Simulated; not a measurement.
# C2H3BF: results and run times by method

C2H3BF (SMILES C#C[BH2-]F) has 7 atoms, and is taken here with a charge of −1 and with spin multiplicity 3, which need not be its ground state. A run at the PBE0/def2-TZVPD level (178 basis functions) finished in 2.3 min, on 2 threads of an AMD EPYC (Zen 3).

Neighbour distances include: B–F 1.46 Å, C–C 1.23 Å, B–C 1.60 Å, C–H 1.07 Å. Single point, computed with an electronic-structure code. Settings: def2-TZVPD (178 functions); unrestricted. PBE0 took 2.3 min on 2 threads of an AMD EPYC (Zen 3). Result: energy −202.40739 hartree.

Another geometry was used too. Neighbour distances include: B–F 1.45 Å, C–C 1.20 Å, B–C 1.58 Å, C–H 1.06 Å. Single point, computed with an electronic-structure code. Settings: def2-SVPD (107 functions); unrestricted; no search from other starts. r²SCAN-D4 took 46 s on 2 threads of an AMD EPYC (Zen 3). Result: energy −202.28668 hartree.

The PBE0/def2-TZVPD run was launched with `dft run input.yaml --threads 2 --pin off --max-ram 4350MiB --events-out events.jsonl --progress --plain --runs-dir runs`.

Each time is the wall time of a single run on a host shared with other jobs, which makes it rough. The times of the program are those of a development build of December 2026. Unless noted, its times include a search for a lower state from other starts. Results belong to these settings; their convergence is not shown here.
